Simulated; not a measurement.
# C4H5FS: results and run times by method

C4H5FS (SMILES CC(=C=S)CF) has 11 atoms, and is taken here as neutral and with spin multiplicity 1. A run at the r²SCAN-D4/def2-SVP level (113 basis functions) needed 4.2 s, on 2 threads of an Intel Xeon at 2.7 GHz. Every run below took under ten seconds.

Neighbour distances: C–S 1.56 Å, C–F 1.38 Å, C–C 1.30 to 1.51 Å, C–H 1.09 to 1.10 Å. Single points, run with an electronic-structure code. Each run used 2 threads of an Intel Xeon at 2.7 GHz.

| Method | Basis | Energy (hartree) | Wall time | Notes |
| --- | --- | --- | --- | --- |
| r²SCAN-D4 | def2-SVP (113 functions) | −652.93876 | 4.2 s | no search from other starts |
| HF | STO-3G (39 functions) | −643.66032 | 0.47 s |  |

No ratio is drawn from the two times, since the runs differ in settings.

The r²SCAN-D4/def2-SVP run was launched with `dft run input.yaml --threads 2 --pin off --max-ram 4350MiB --events-out events.jsonl --progress --plain --runs-dir runs`.

Times are wall-clock times, each measured once on a host shared with other jobs, which makes it rough. The times of the program are those of a development build of December 2026. Unless noted, its times include a search for a lower state from other starts. Results belong to these settings; their convergence is not shown here.
